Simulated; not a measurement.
# What LC-ωPBE and ωB97X cost for C2H8S2Si

C2H8S2Si has 13 atoms, and is taken here with a charge of +1 and with spin multiplicity 2. A run at the ωB97X/ANO-RCC-VTZP level (274 basis functions) took 46 s, on 4 threads of an Intel Xeon at 2.5 GHz.

Neighbour distances include: S–S 2.06 Å, Si–S 2.14 Å, C–S 1.81 Å, C–C 1.51 Å. Single points, computed with an electronic-structure code. Settings: restricted open-shell. Hardware for each run: 4 threads of an Intel Xeon at 2.5 GHz.
- LC-ωPBE (6-31G, 73 functions; also forces): 6.0 s; energy −1166.01825 hartree
- ωB97X (ANO-RCC-VTZP, 274 functions; density fitting): 46 s; energy −1169.48313 hartree

No ratio is drawn from the two times, since the runs differ in settings.

The ωB97X/ANO-RCC-VTZP run was launched with `dft run in.yaml --threads 4 --pin off --events-out ev --progress --plain --max-ram 10444MiB`.

Times are wall-clock times, each measured once on a shared host, where other jobs can slow it. The program was a development build of December 2026, and later builds may differ in speed. Unless noted, its times include a search for a lower state from other starts. The results hold for the settings shown, and need not be converged.
